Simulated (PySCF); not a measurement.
# Timings for C9H14FNO3: PBE, B3LYP and more

C9H14FNO3 (SMILES CC(=O)N1CCCC1C(=O)OCCF) has 28 atoms, and is taken here as neutral and with spin multiplicity 1. An NMR calculation at the B3LYP/pcSseg-1 level (308 basis functions) finished in 1.8 min in PySCF, on 1 thread of an Intel Xeon Platinum 8375C (Ice Lake). Every run below took under five minutes.

Neighbour distances include: C–F 1.37 Å, C–O 1.20 to 1.42 Å, C–N 1.35 to 1.46 Å, C–C 1.51 to 1.53 Å. NMR calculations, computed with PySCF 2.14.0 (with in-house routines). Settings: pcSseg-1 (308 functions); density fitting. Each one ran with 1 thread of an Intel Xeon Platinum 8375C (Ice Lake).
- PBE: 3.7 min; mean C shielding 103.4 ppm, mean H shielding 28.29 ppm, HOMO–LUMO gap 5.03 eV
- B3LYP: 1.8 min; mean C shielding 101.7 ppm, mean H shielding 28.54 ppm, HOMO–LUMO gap 7.04 eV
- PBE0 (also fields on a grid): 3.4 min; mean C shielding 108.0 ppm, mean H shielding 28.44 ppm, HOMO–LUMO gap 7.52 eV

No ratio to PBE is drawn for B3LYP or PBE0, because of different settings or possibly different loads on the hosts.

Times are wall-clock times, each measured once on a host shared with other jobs, which makes it rough. Results belong to these settings; their convergence is not shown here.
